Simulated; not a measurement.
# How long does CCSD(T) take for C3H6N2SSi?

C3H6N2SSi (SMILES [SiH3]c1ccn(S)n1) has 13 atoms, and is taken here as neutral and with spin multiplicity 1. A run at the CCSD(T)/def2-SVP level (136 basis functions) finished in 12 s, on 2 threads of an Intel Xeon 6975P-C (Granite Rapids).

Neighbour distances include: N–S 1.74 Å, Si–C 1.87 Å, N–N 1.34 Å, C–N 1.35 to 1.36 Å. Single points, run with an electronic-structure code. Hardware for each run: 2 threads of an Intel Xeon 6975P-C (Granite Rapids).

| Method | Basis | Energy (hartree) | Correlation energy (hartree) | Wall time | Notes |
| --- | --- | --- | --- | --- | --- |
| MP2 | def2-TZVPP (323 functions) | −913.68199 | −1.18505 | 9.6 s | 15 frozen orbitals |
| CCSD(T) | def2-SVP (136 functions) | −913.04921 | −1.04772 | 12 s | 15 frozen orbitals |

No ratio is drawn from the two times, since the runs differ in settings.

Another geometry was used too. Neighbour distances include: N–S 1.71 Å, Si–C 1.87 Å, N–N 1.33 Å, C–N 1.33 to 1.35 Å. Single point, run with an electronic-structure code. Settings: def2-SVP (136 functions); no search from other starts. r²SCAN-D4 took 1.6 s on 2 threads of an Intel Xeon 6975P-C (Granite Rapids). Result: energy −914.49803 hartree, HOMO–LUMO gap 4.36 eV.

The CCSD(T)/def2-SVP run was launched with `dft run input.yaml --threads 2 --pin off --max-ram 5220MiB --events-out events.jsonl --progress --plain --runs-dir runs`.

Each time is the wall time of a single run on a host shared with other jobs, which makes it rough. The program was a development build of December 2026, and later builds may differ in speed. Unless noted, its times include a search for a lower state from other starts. Results belong to these settings; their convergence is not shown here.
